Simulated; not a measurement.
How long does r²SCAN take for BGeSiH6F?

BGeSiH6F has 10 atoms, and is taken here as neutral and with spin multiplicity 1. A run at the r²SCAN-D4/def2-SVP level (108 basis functions) took 1.7 s, on 2 threads of an Arm Neoverse V2. Every run below took under ten seconds.

Neighbour distances: Ge–F 1.81 Å, B–Si 1.96 Å, Si–H 1.48 Å, B–H 1.19 to 1.28 Å. No bond of normal length joins BSiH5, GeF and H, which come within 1.89 Å. Single points, computed with an electronic-structure code. Each run used 2 threads of an Arm Neoverse V2.

Method     Basis                     Energy (hartree)  Wall time  Notes
r²SCAN-D4  def2-SVP (108 functions)  −2494.20717       1.7 s      no search from other starts
HF         STO-3G (43 functions)     −2463.12186       0.16 s

No ratio is drawn from the two times, since the runs differ in settings.

The r²SCAN-D4/def2-SVP run was launched with:
    dft run input.yaml --threads 2 --pin off --max-ram 4350MiB --events-out events.jsonl --progress --plain --runs-dir runs

Each time is the wall time of a single run on a host shared with other jobs, which makes it rough. The times of the program are those of a development build of December 2026. Unless noted, its times include a search for a lower state from other starts. The results hold for the settings shown, and need not be converged.
